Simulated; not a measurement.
# What LDA and RPA@PBE cost for CH7Cl2GaOSi

CH7Cl2GaOSi (SMILES [CH3][Ga-]([Cl])([Cl])[OH+][SiH3]) has 13 atoms, and is taken here as neutral and with spin multiplicity 1. A run at the RPA@PBE/def2-TZVPP level (334 basis functions) finished in 13 s, on 4 threads of an Arm Neoverse V2. Every run below took under a minute.

Neighbour distances include: Ga–Cl 2.18 to 2.19 Å, Ga–O 2.10 Å, Ga–C 1.95 Å, Si–O 1.70 Å. Single points, run with an electronic-structure code. Each run used 4 threads of an Arm Neoverse V2.

| Method | Basis | Energy (hartree) | Correlation energy (hartree) | HOMO–LUMO gap (eV) | Dipole (D) | Wall time | Notes |
| --- | --- | --- | --- | --- | --- | --- | --- |
| LDA | def2-TZVPP (334 functions) | −3244.44120 | – | 5.06 | – | 2.8 s |  |
| BLYP-D4 | def2-TZVPP (334 functions) | −3252.59315 | – | 5.11 | – | 4.8 s |  |
| B97M-V | def2-TZVPP (334 functions) | −3251.85489 | – | 5.69 | – | 21 s |  |
| r²SCAN-D4 | def2-TZVPP (334 functions) | −3252.40337 | – | 5.86 | 4.12 | 11 s | also forces |
| HF | aug-pcseg-2 (462 functions) | −3248.27534 | – | – | – | 11 s |  |
| HSE06-D4 | def2-TZVPP (334 functions) | −3251.72679 | – | 6.54 | – | 11 s |  |
| LC-ωPBE | def2-TZVPP (334 functions) | −3251.90152 | – | 12.18 | – | 6.5 s |  |
| PBE0-D4 | def2-TZVPP (334 functions) | −3251.75631 | – | 7.31 | – | 9.5 s |  |
| B2PLYP | def2-TZVPP (334 functions) | −3251.72502 | – | – | – | 15 s | 26 frozen orbitals |
| MP2 | def2-TZVPP (334 functions) | −3249.42921 | −1.15987 | – | – | 10 s | 26 frozen orbitals |
| RPA@PBE | def2-TZVPP (334 functions) | −3250.07823 | −1.90275 | – | – | 13 s | 26 frozen orbitals |
| CCSD(T) | def2-SVP (149 functions) | −3248.45989 | −0.99704 | – | – | 31 s | 26 frozen orbitals |

At the same numerical settings on the same kind of machine, B2PLYP/def2-TZVPP took about 5.3 times as long as LDA/def2-TZVPP, MP2/def2-TZVPP about 3.6 times and RPA@PBE/def2-TZVPP about 4.5 times. No ratio to LDA/def2-TZVPP is drawn for r²SCAN-D4/def2-TZVPP or CCSD(T)/def2-SVP, since the runs differ in settings.

The RPA@PBE/def2-TZVPP run was launched with `dft run in.yaml --threads 4 --pin off --events-out ev --progress --plain --max-ram 11315MiB`.

Times are wall-clock times, each measured once on a shared host, where other jobs can slow it. The program was a development build of December 2026, and later builds may differ in speed. Unless noted, its times include a search for a lower state from other starts. Results belong to these settings; their convergence is not shown here.
